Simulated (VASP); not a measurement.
# The cost of calculations on Ag

The system is a crystal of composition Ag. A relaxation of cell and atoms at the r²SCAN level (2 atoms, 13×13×13 k mesh) finished in 12 min in VASP, with 1 MPI rank on an Intel Xeon (Emerald Rapids).

Starting cell: 2 atoms, space group Fd-3m, edges of 3.974 Å, angles of 60°, 22.19 Å³ per atom. Relaxations of cell and atoms, computed with VASP 6.6.1. Settings: no spin polarisation.
- PBE (plane waves to 600 eV with PAW (Ag); 14×14×14 mesh): 4.7 min with 1 MPI rank on an AMD EPYC (Zen 3); relaxed volume 30.14 Å³/atom, no gap
- PBEsol (plane waves to 500 eV with PAW (Ag); 14×14×14 mesh): 98 s with 1 MPI rank on an Intel Xeon; relaxed volume 27.48 Å³/atom, no gap
- r²SCAN (plane waves to 550 eV with PAW (Ag); 13×13×13 mesh): 12 min with 1 MPI rank on an Intel Xeon (Emerald Rapids); relaxed volume 28.43 Å³/atom, no gap

No ratio to PBE is drawn for r²SCAN, since the runs differ in hardware and settings. The time of r²SCAN includes a first relaxation with PBE, which took 3.2 min.

Each step of the r²SCAN run was launched with `mpirun -np 1 vasp_std > vasp.out`.

Each time is the wall time of a single run on a host shared with other jobs, which makes it rough. The results hold for the settings shown, and need not be converged.
